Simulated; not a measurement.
SiN3H6F: results and run times by method

SiN3H6F (SMILES N[Si](N)(N)F) has 11 atoms, and is taken here as neutral and with spin multiplicity 3, which need not be its ground state. A run at the CCSD(T)/cc-pVDZ level (104 basis functions) took 5.4 min, on 1 thread of an Arm Neoverse V2.

Neighbour distances: Si–F 1.61 Å, Si–N 1.70 Å, N–H 1.00 to 1.01 Å. Single points, run with an electronic-structure code. Settings: unrestricted. Hardware for each run: 1 thread of an Arm Neoverse V2.

Method   Basis                    Energy (hartree)  Correlation energy (hartree)  Wall time  Notes
BLYP     cc-pVDZ (104 functions)  −557.03963        –                             61 s
PBE      cc-pVDZ (104 functions)  −556.66733        –                             62 s
HF       cc-pVDZ (104 functions)  −555.14291        –                             36 s
B3LYP    6-31G* (91 functions)    −557.09232        –                             66 s
MP2      cc-pVDZ (104 functions)  −555.90684        −0.76393                      29 s       9 frozen orbitals
CCSD(T)  cc-pVDZ (104 functions)  −555.96834        −0.82544                      5.4 min    9 frozen orbitals

No ratio to PBE/cc-pVDZ is drawn for B3LYP/6-31G*, MP2/cc-pVDZ or CCSD(T)/cc-pVDZ, because of different settings or searches for a lower state. MP2/cc-pVDZ gives 93 % of the correlation energy of CCSD(T)/cc-pVDZ.

The CCSD(T)/cc-pVDZ run was launched with:
    dft run molecule.yaml --threads 1 --pin off --max-ram 2610MiB --events-out events.jsonl --progress --plain --runs-dir runs

Each time is the wall time of a single run on a shared host, where other jobs can slow it. The times of the program are those of a development build of December 2026. Unless noted, its times include a search for a lower state from other starts. Results belong to these settings; their convergence is not shown here.
